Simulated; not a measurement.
# The cost of calculations on Ge2HO

Ge2HO has 4 atoms, and is taken here as neutral and with spin multiplicity 4, which need not be its ground state. A run at the CCSDT(Q)/cc-pVDZ level (73 basis functions) needed 4.0 min, on 1 thread of an Arm Neoverse V2. Every run below took under five minutes.

Neighbour distances: Ge–O 1.74 to 1.80 Å, Ge–H 1.61 Å. Single points, run with an electronic-structure code. Settings: cc-pVDZ (73 functions). Hardware for each run: 1 thread of an Arm Neoverse V2.

| Method | Energy (hartree) | Correlation energy (hartree) | Dipole (D) | Wall time | Notes |
| --- | --- | --- | --- | --- | --- |
| PBE | −4228.96932 | – | – | 7.5 s | unrestricted |
| r²SCAN | −4229.61454 | – | 1.68 | 17 s | unrestricted; also forces |
| HF | −4226.04884 | – | – | 9.0 s | unrestricted |
| B3LYP | −4229.76354 | – | – | 9.5 s | unrestricted |
| BHLYP | −4229.59444 | – | – | 7.0 s | unrestricted |
| HSE06 | −4229.06466 | – | – | 12 s | unrestricted |
| B2PLYP | −4228.77591 | – | – | 14 s | 29 frozen orbitals; unrestricted |
| MP2 | −4226.35131 | −0.31013 | – | 20 s | 29 frozen orbitals; restricted open-shell |
| RPA@PBE | −4226.51475 | −0.53505 | – | 9.0 s | 29 frozen orbitals; unrestricted |
| CCSD(T) | −4226.38830 | −0.33946 | – | 52 s | 29 frozen orbitals; unrestricted; also forces |
| CCSDT(Q) | −4226.39080 | −0.34194 | – | 4.0 min | 29 frozen orbitals; unrestricted |

No ratio to PBE is drawn for the higher levels, because of different settings or searches for a lower state. CCSDT(Q) lies 2.50 millihartree below CCSD(T).

The CCSDT(Q) run was launched with `dft run in.yaml --threads 1 --pin off --events-out ev --progress --plain --max-ram 2393MiB`.

Times are wall-clock times, each measured once on a host shared with other jobs, which makes it rough. The program was a development build of December 2026, and later builds may differ in speed. Unless noted, its times include a search for a lower state from other starts. The results hold for the settings shown, and need not be converged.
